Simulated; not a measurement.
# Be31NiSe32: results and run times by method

The system is a supercell of composition Be31NiSe32 with a charge of +1 per cell. A run at the HSE06 level (64 atoms, 1×1×1 shifted k mesh) needed 40 s, on one NVIDIA GB200 GPU and 8 threads of an Arm Neoverse V2. Every run below took under a minute.

Cell: 64 atoms, edges of 10.258 Å, angles of 90°, 16.86 Å³ per atom. Single point with forces, populations and analysis of states, run with an electronic-structure code. Settings: plane waves to 420 eV with PAW; a 1×1×1 shifted k mesh; spin-polarised; symmetry off. HSE06 took 40 s on one NVIDIA GB200 GPU and 8 threads of an Arm Neoverse V2. Result: largest force 0.252 eV/Å.

At one k point in this cell, the results of HSE06 may be off.

Starting cell: 64 atoms, edges of 10.258 Å, angles of 90°, 16.86 Å³ per atom. Its atoms' positions may differ from those above. Relaxation of the atoms, computed with an electronic-structure code. Further output: populations. Settings: plane waves to 420 eV with PAW; a 1×1×1 shifted k mesh; spin-polarised; symmetry off. PBEsol took 7.1 s on one NVIDIA GB200 GPU and 8 threads of an Arm Neoverse V2. Result: gap 0.26 eV, net moment 3.00 μB.

The HSE06 run was launched with `dft run in.yaml --threads 8 --pin off --max-ram 118750MiB --runs-dir r --events-out ev --progress --plain --backend cuda --devices 0, --max-vram 170GiB`.

Each time is the wall time of a single run on a shared host, where other jobs can slow it. Other jobs may have used the GPU too. The program was a development build of December 2026, and later builds may differ in speed. With spin, its times can include a search for a lower state. Gaps lie between the cell's highest filled and lowest empty level on the k mesh. Results belong to these settings; their convergence is not shown here.
